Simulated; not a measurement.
# Timings for Zn10HO10: r²SCAN and HSE06

The system is a slab of composition Zn10HO10. A run at the HSE06 level (21 atoms, 4×3×1 k mesh) finished in 5.1 min, on 4 threads of an Intel Xeon Platinum 8375C (Ice Lake). Every run below took under ten minutes.

Cell: 21 atoms, edges of 3.250, 5.210 and 28.047 Å, angles of 90°. Single points, computed with an electronic-structure code. Settings: no spin polarisation. Each one ran with 4 threads of an Intel Xeon Platinum 8375C (Ice Lake).
- r²SCAN (plane waves to 500 eV with PAW; 8×5×1 mesh): 36 s; no gap
- HSE06 (plane waves to 420 eV with PAW; 4×3×1 mesh): 5.1 min; no gap

No ratio is drawn from the two times, since the runs differ in settings.

The HSE06 run was launched with `dft run input.yaml --threads 4 --pin off --max-ram 11776MiB --backend cpu --events-out ev --progress --plain --runs-dir out`.

Each time is the wall time of a single run on a shared host, where other jobs can slow it. The program was a development build of December 2026, and later builds may differ in speed. The 4×3×1 mesh is coarse, and a denser one would cost more. Results belong to these settings; their convergence is not shown here.
